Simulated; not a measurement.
# How long does r²SCAN take for C3H11FSi3?

C3H11FSi3 (SMILES CC[SiH]1C[SiH2][SiH]1F) has 18 atoms, and is taken here as neutral and with spin multiplicity 1. A run at the r²SCAN-D4/def2-SVP level (165 basis functions) finished in 3.0 s, on 4 threads of an Arm Neoverse V1.

Neighbour distances include: Si–Si 2.34 Å, Si–F 1.63 Å, Si–C 1.91 to 1.94 Å, C–C 1.52 Å. Single points, computed with an electronic-structure code. Each run used 4 threads of an Arm Neoverse V1.
- r²SCAN-D4 (def2-SVP, 165 functions; no search from other starts): 3.0 s; energy −1088.67383 hartree
- HF (STO-3G, 58 functions): 0.26 s; energy −1073.53501 hartree

No cost ratio is given, since the runs differ in settings.

The r²SCAN-D4/def2-SVP run was launched with `dft run input.yaml --threads 4 --pin off --max-ram 7830MiB --events-out events.jsonl --progress --plain --runs-dir runs`.

Times are wall-clock times, each measured once on a host shared with other jobs, which makes it rough. The times of the program are those of a development build of December 2026. Unless noted, its times include a search for a lower state from other starts. The results hold for the settings shown, and need not be converged.
